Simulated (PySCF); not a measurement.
# How long does PBE0 take for C3H7N3Si?

C3H7N3Si (SMILES Cn1ncc([SiH3])n1) has 14 atoms, and is taken here as neutral and with spin multiplicity 1. An NMR calculation at the PBE0/pcSseg-1 level (161 basis functions) took 25 s in PySCF, on 1 thread of an Arm Neoverse V1. Every run below took under a minute.

Neighbour distances include: Si–C 1.87 Å, N–N 1.31 Å, C–N 1.32 to 1.43 Å, C–C 1.41 Å. NMR calculations with field gradients, run with PySCF 2.14.0 (with in-house routines). Settings: density fitting. Each run used 1 thread of an Arm Neoverse V1.

| Method | Basis | Mean C shielding (ppm) | Mean H shielding (ppm) | HOMO–LUMO gap (eV) | Wall time | Notes |
| --- | --- | --- | --- | --- | --- | --- |
| HCTH407 | cc-pVDZ (137 functions) | 94.3 | 27.00 | 5.37 | 22 s |  |
| PBE0 | pcSseg-1 (161 functions) | 77.6 | 26.81 | 7.42 | 25 s | also fields on a grid |

No cost ratio is given, since the runs differ in settings.

Each time is the wall time of a single run on a shared host, where other jobs can slow it. The results hold for the settings shown, and need not be converged.
